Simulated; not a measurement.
# How long does r²SCAN take for CsLiCl2?

The system is a crystal of composition CsLiCl2. A relaxation of cell and atoms at the r²SCAN+rVV10 level (4 atoms, 6×6×6 k mesh) took 71 s, on 2 threads of an AMD EPYC 7R13 (Zen 3). Every run below took under five minutes.

Starting cell: 4 atoms, space group R-3m, edges of 8.384 Å, angles of 35.6°, 44.65 Å³ per atom. Relaxation of cell and atoms, run with an electronic-structure code. Further output: fields on a grid. Settings: plane waves to 500 eV with PAW; a 6×6×6 k mesh; no spin polarisation. r²SCAN+rVV10 took 71 s on 2 threads of an AMD EPYC 7R13 (Zen 3). Result: relaxed volume 44.68 Å³/atom, gap 5.16 eV.

Starting cell: 16 atoms, space group P1, edges of 15.604, 15.528 and 7.769 Å, angles of 30.5°, 30.2° and 30.6°, 26.71 Å³ per atom. Relaxation of cell and atoms, run with an electronic-structure code. Settings: plane waves to 420 eV with PAW; a 4×4×6 k mesh; no spin polarisation. PBEsol took 4.8 min on one NVIDIA H100 GPU and 2 threads of an AMD EPYC 7R13 (Zen 3). Result: relaxed volume 28.68 Å³/atom, gap 5.27 eV.

The r²SCAN+rVV10 run was launched with `dft run input.yaml --threads 2 --pin off --max-ram 18432MiB --backend cpu --events-out ev --progress --plain --runs-dir out`.

Times are wall-clock times, each measured once on a host shared with other jobs, which makes it rough. Other jobs may have used the GPU too. The program was a development build of December 2026, and later builds may differ in speed. Gaps are read on the k mesh, which can miss the band edges. The results hold for the settings shown, and need not be converged.
